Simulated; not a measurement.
Timings for C2H6FNSi: BLYP, CCSD(T) and more

C2H6FNSi (SMILES CC(F)=N[SiH3]) has 11 atoms, and is taken here as neutral and with spin multiplicity 1. A run at the CCSD(T)/def2-TZVPP level (250 basis functions) needed 36 s, on 4 threads of an Intel Xeon 6975P-C (Granite Rapids).

Neighbour distances include: Si–N 1.73 Å, C–F 1.36 Å, C–N 1.24 Å, C–C 1.48 Å. Single points, run with an electronic-structure code. Each one ran with 4 threads of an Intel Xeon 6975P-C (Granite Rapids).

Method     Basis                       Energy (hartree)  Correlation energy (hartree)  HOMO–LUMO gap (eV)  Dipole (D)  Wall time  Notes
BLYP-D4    def2-TZVPP (250 functions)  −523.97930        –                             5.01                –           1.1 s
revPBE-D4  def2-TZVPP (250 functions)  −523.91604        –                             5.03                –           1.1 s
B97M-V     def2-TZVPP (250 functions)  −523.91120        –                             5.77                –           3.3 s
r²SCAN-D4  def2-TZVPP (250 functions)  −523.88365        –                             5.55                1.64        1.9 s      also forces
HSE06-D4   def2-TZVPP (250 functions)  −523.63508        –                             6.72                –           1.6 s
LC-ωPBE    def2-TZVPP (250 functions)  −523.79444        –                             12.64               –           1.3 s
PBE0-D4    def2-TZVPP (250 functions)  −523.65371        –                             7.51                –           1.4 s
B2PLYP     def2-TZVPP (250 functions)  −523.73912        –                             –                   –           2.5 s      9 frozen orbitals
MP2        def2-QZVPP (478 functions)  −523.16401        −0.96979                      –                   –           11 s       9 frozen orbitals
RPA@PBE    def2-TZVPP (250 functions)  −523.58459        −1.47548                      –                   –           2.6 s      9 frozen orbitals
CCSD(T)    def2-TZVPP (250 functions)  −523.15054        −0.97594                      –                   –           36 s       9 frozen orbitals

At the same numerical settings on the same kind of machine, B2PLYP/def2-TZVPP took about 2.3 times as long as BLYP-D4/def2-TZVPP, RPA@PBE/def2-TZVPP about 2.4 times and CCSD(T)/def2-TZVPP about 32 times. No ratio to BLYP-D4/def2-TZVPP is drawn for r²SCAN-D4/def2-TZVPP or MP2/def2-QZVPP, since the runs differ in settings.

The CCSD(T)/def2-TZVPP run was launched with:
    dft run in.yaml --threads 4 --pin off --events-out ev --progress --plain --max-ram 10444MiB

Times are wall-clock times, each measured once on a host shared with other jobs, which makes it rough. The program was a development build of December 2026, and later builds may differ in speed. Unless noted, its times include a search for a lower state from other starts. The results hold for the settings shown, and need not be converged.
